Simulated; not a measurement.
# CH4ISi at 11 levels of theory: results, times and hardware

CH4ISi has 7 atoms, and is taken here with a charge of +1 and with spin multiplicity 1. A run at the CCSD(T)/def2-SVP level (78 basis functions) took 17 s, on 1 thread of an Arm Neoverse V2.

Neighbour distances: Si–I 2.45 Å, Si–C 1.87 Å, Si–H 1.49 Å, C–H 1.09 Å. Single points, run with an electronic-structure code. Settings: def2-SVP (78 functions); core potential. Each run used 1 thread of an Arm Neoverse V2.

| Method | Energy (hartree) | Correlation energy (hartree) | HOMO–LUMO gap (eV) | Wall time | Notes |
| --- | --- | --- | --- | --- | --- |
| PBE | −627.07058 | – | 1.39 | 5.4 s |  |
| SVWN5 | −625.33058 | – | 1.36 | 3.6 s |  |
| r²SCAN | −627.35024 | – | 1.66 | 10 s |  |
| HF | −625.37978 | – | 8.56 | 2.4 s |  |
| B3LYP | −627.40397 | – | 2.73 | 6.9 s |  |
| HSE06 | −627.11744 | – | 2.39 | 7.2 s |  |
| PBE0 | −627.12767 | – | 3.15 | 7.2 s |  |
| PBE-QIDH | −626.72460 | – | – | 10 s | 10 frozen orbitals |
| MP2 | −625.72771 | −0.34793 | – | 2.8 s | 10 frozen orbitals |
| RPA@PBE | −625.95576 | −0.60918 | – | 11 s | 10 frozen orbitals |
| CCSD(T) | −625.77875 | −0.39897 | – | 17 s | 10 frozen orbitals |

With matching settings and hardware, PBE0 took about 0.71 times as long as r²SCAN, and PBE-QIDH about as long. A ratio under one can come from fewer iterations or a quieter host. No ratio to r²SCAN is drawn for MP2, RPA@PBE or CCSD(T), because of different settings or searches for a lower state. MP2 gives 87 % of the correlation energy of CCSD(T).

The CCSD(T) run was launched with `dft run in.yaml --threads 1 --pin off --max-ram 2610MiB --events-out events.jsonl --progress --plain --runs-dir runs`.

Each time is the wall time of a single run on a host shared with other jobs, which makes it rough. The times of the program are those of a development build of December 2026. Unless noted, its times include a search for a lower state from other starts. The results hold for the settings shown, and need not be converged.
